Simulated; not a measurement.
# AlH5SO3 at 2 levels of theory: results, times and hardware

AlH5SO3 has 10 atoms, and is taken here as neutral and with spin multiplicity 1. A geometry optimisation at the B3LYP-D4/def2-SVP level (103 basis functions) needed 42 s, on 2 threads of an Arm Neoverse V1.

Neighbour distances at the start: Al–O 1.70 to 1.75 Å, S–H 1.36 to 1.38 Å, O–H 0.96 Å. No bond of normal length joins AlH3O3 and H2S, which come within 2.21 Å. Geometry optimisation, run with an electronic-structure code. Settings: def2-SVP (103 functions). B3LYP-D4 took 42 s on 2 threads of an Arm Neoverse V1. Result: energy −869.14654 hartree, dipole 1.40 D.

Neighbour distances at the start: Al–O 1.71 to 1.76 Å, S–H 1.36 to 1.39 Å, O–H 0.97 Å. No bond of normal length joins AlH3O3 and H2S, which come within 2.21 Å. Geometry optimisation, run with an electronic-structure code. Settings: def2-SVP (103 functions). PBE took 38 s on 2 threads of an Arm Neoverse V1. Result: energy −868.54000 hartree, dipole 1.09 D.

The B3LYP-D4 run was launched with `dft run input.yaml --threads 2 --pin off --max-ram 3072MiB --backend cpu --events-out ev --progress --plain --runs-dir out`.

Times are wall-clock times, each measured once on a host shared with other jobs, which makes it rough. The program was a development build of December 2026, and later builds may differ in speed. Unless noted, its times include a search for a lower state from other starts. Results belong to these settings; their convergence is not shown here.
